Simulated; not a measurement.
# How long does CCSD(T) take for CH2BSi?

CH2BSi (SMILES B#C[SiH2-]) has 5 atoms, and is taken here with a charge of −1 and with spin multiplicity 1. A run at the CCSD(T)/def2-TZVPPD level (156 basis functions) took 13 s, on 2 threads of an Arm Neoverse V1. Every run below took under a minute.

Neighbour distances: Si–C 1.67 Å, B–C 1.43 Å, Si–H 1.50 Å. Single points, run with an electronic-structure code. Settings: def2-TZVPPD (156 functions). Hardware for each run: 2 threads of an Arm Neoverse V1.
- PBE-D4: 3.5 s; energy −353.30907 hartree
- r²SCAN-D4: 3.2 s; energy −353.47733 hartree
- B3LYP-D4: 1.7 s; energy −353.58551 hartree
- PBE0-D4: 1.6 s; energy −353.33686 hartree, HOMO–LUMO gap 2.54 eV
- ωB97M-V: 6.5 s; energy −353.49712 hartree
- CCSD(T) (7 frozen orbitals): 13 s; energy −352.94465 hartree, correlation energy −0.42207 hartree

At the same numerical settings on the same kind of machine, r²SCAN-D4 took about as long as PBE-D4, ωB97M-V about 1.9 times as long and CCSD(T) about 3.6 times as long.

The CCSD(T) run was launched with `dft run in.yaml --threads 2 --pin off --events-out ev --progress --plain --max-ram 4352MiB`.

Times are wall-clock times, each measured once on a host shared with other jobs, which makes it rough. The program was a development build of December 2026, and later builds may differ in speed. Unless noted, its times include a search for a lower state from other starts. The results hold for the settings shown, and need not be converged.
